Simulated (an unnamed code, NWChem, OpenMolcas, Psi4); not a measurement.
# C3H8O: results and run times by method

C3H8O has 12 atoms, and is taken here with a charge of +1 and with spin multiplicity 2. A run at the CCSD(T)/cc-pVDZ level (96 basis functions) finished in 3.0 min in the unnamed code, on 1 thread of an Arm Neoverse V1. Every run below took under five minutes.

Neighbour distances: C–O 1.41 Å, C–C 1.52 Å, O–H 0.96 Å, C–H 1.09 to 1.10 Å. Single points, run with the unnamed code. Settings: cc-pVDZ (96 functions); unrestricted. Each run used 1 thread of an Arm Neoverse V1.

| Method | Energy (hartree) | Correlation energy (hartree) | Wall time | Notes |
| --- | --- | --- | --- | --- |
| PBE | −193.74376 | – | 15 s |  |
| revPBE | −193.93806 | – | 15 s |  |
| r²SCAN | −193.87979 | – | 29 s |  |
| HF | −192.78815 | – | 6.3 s |  |
| B3LYP | −193.98924 | – | 22 s |  |
| PBE0 | −193.76136 | – | 21 s |  |
| ωB97M-V | −193.87611 | – | 3.0 min |  |
| B2PLYP | −193.77075 | – | 25 s | 4 frozen orbitals |
| MP2 | −193.36645 | −0.57831 | 8.4 s | 4 frozen orbitals |
| RPA@PBE | −193.74637 | −1.02515 | 35 s | 4 frozen orbitals |
| CCSD(T) | −193.44881 | −0.66066 | 3.0 min | 4 frozen orbitals |

No ratio to PBE is drawn for the higher levels, because of different settings or searches for a lower state. MP2 gives 88 % of the correlation energy of CCSD(T).

The geometry is the same as above. Single points, run with Psi4 1.11. Settings: cc-pVDZ (96 functions); unrestricted.

| Method | Energy (hartree) | Correlation energy (hartree) | Notes |
| --- | --- | --- | --- |
| PBE | −193.74376 | – | also forces |
| r²SCAN | −193.87980 | – |  |
| HF | −192.78815 | – | also forces |
| PBE0 | −193.76136 | – |  |
| B2PLYP | −193.77072 | – | 4 frozen orbitals; density fitting for correlation |
| MP2 | −193.36645 | −0.57831 | 4 frozen orbitals |
| MP3 | −193.41527 | −0.62713 | 4 frozen orbitals |
| CCSD | −193.43066 | −0.64252 | 4 frozen orbitals |

No ratio to PBE is drawn for the higher levels, since the runs differ in hardware or settings. MP2 gives 90 % of the correlation energy of CCSD. The T1 diagnostic reaches 0.049, so coupled cluster is less dependable here than usual.

The geometry is the same as above. Single points, run with OpenMolcas 26.06. Settings: cc-pVDZ (96 functions); unrestricted. Hardware for each run: 1 thread of an Arm Neoverse V1.

| Method | Energy (hartree) |
| --- | --- |
| PBE | −193.74376 |
| r²SCAN | −193.87979 |
| HF | −192.78815 |
| B3LYP | −193.98924 |

The geometry is the same as above. Single points, computed with NWChem 7.3.0. Settings: cc-pVDZ (96 functions); unrestricted.

| Method | Energy (hartree) | Correlation energy (hartree) | Notes |
| --- | --- | --- | --- |
| revPBE | −193.93806 | – |  |
| r²SCAN | −193.87978 | – |  |
| HF | −192.78815 | – |  |
| B3LYP | −193.98923 | – |  |
| B2PLYP | −193.77074 | – | 4 frozen orbitals |
| MP2 | −193.36645 | −0.57831 | 4 frozen orbitals |

The CCSD(T) run was launched with `dft run in.yaml --threads 1 --pin off --max-ram 3480MiB --events-out events.jsonl --progress --plain --runs-dir runs`.

Times are wall-clock times, each measured once on a host shared with other jobs, which makes it rough. The unnamed code was a development build of December 2026, and later builds may differ in speed. Unless noted, its times include a search for a lower state from other starts. The results hold for the settings shown, and need not be converged.
